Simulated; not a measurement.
# What PBE and CCSDT(Q) cost for AsF2

AsF2 has 3 atoms, and is taken here with a charge of +1 and with spin multiplicity 3, which need not be its ground state. A run at the CCSDT(Q)/cc-pVTZ level (103 basis functions) took 3.3 min, on one NVIDIA H100 GPU and 2 threads of an AMD EPYC 7R13 (Zen 3). Every run below took under five minutes.

Neighbour distances: As–F 1.73 Å. Single points, computed with an electronic-structure code. Settings: cc-pVTZ (103 functions); unrestricted.

| Method | Energy (hartree) | Correlation energy (hartree) | Wall time | Hardware | Notes |
| --- | --- | --- | --- | --- | --- |
| PBE | −2434.71385 | – | 15 s | 1 × NVIDIA H100 + 2 threads, AMD EPYC 7R13 (Zen 3) |  |
| B97M-V | −2434.73938 | – | 16 s | 1 × NVIDIA H100 + 2 threads, AMD EPYC 7R13 (Zen 3) |  |
| r²SCAN | −2435.13813 | – | 9.0 s | 1 × NVIDIA H100 + 2 threads, AMD EPYC 7R13 (Zen 3) | also forces |
| HF | −2432.77251 | – | 5.5 s | 1 thread, AMD EPYC 7R13 (Zen 3) |  |
| B3LYP | −2435.26156 | – | 7.0 s | 1 × NVIDIA H100 + 2 threads, AMD EPYC 7R13 (Zen 3) |  |
| PBE0 | −2434.76020 | – | 7.5 s | 1 × NVIDIA H100 + 2 threads, AMD EPYC 7R13 (Zen 3) | also forces |
| ωB97M-V | −2435.05200 | – | 12 s | 1 × NVIDIA H100 + 2 threads, AMD EPYC 7R13 (Zen 3) | also forces |
| B2PLYP | −2434.71085 | – | 17 s | 1 × NVIDIA H100 + 2 threads, AMD EPYC 7R13 (Zen 3) | 16 frozen orbitals |
| RPA@PBE | −2433.64608 | −0.94366 | 20 s | 1 × NVIDIA H100 + 2 threads, AMD EPYC 7R13 (Zen 3) | 16 frozen orbitals |
| CCSD(T) | −2433.39414 | −0.62161 | 8.5 s | 1 × NVIDIA H100 + 2 threads, AMD EPYC 7R13 (Zen 3) | 16 frozen orbitals; also forces |
| CCSDT(Q) | −2433.39678 | −0.62423 | 3.3 min | 1 × NVIDIA H100 + 2 threads, AMD EPYC 7R13 (Zen 3) | 16 frozen orbitals |

No ratio to PBE is drawn for the higher levels, because of different settings or searches for a lower state. CCSDT(Q) lies 2.64 millihartree below CCSD(T).

The CCSDT(Q) run was launched with `dft run in.yaml --threads 2 --pin off --events-out ev --progress --plain --max-ram 24576MiB --backend cuda --devices 0, --max-vram 18GiB`.

Times are wall-clock times, each measured once on a host shared with other jobs, which makes it rough. Other jobs may have used the GPU too. The times of the program are those of a development build of December 2026. Unless noted, its times include a search for a lower state from other starts. Results belong to these settings; their convergence is not shown here.
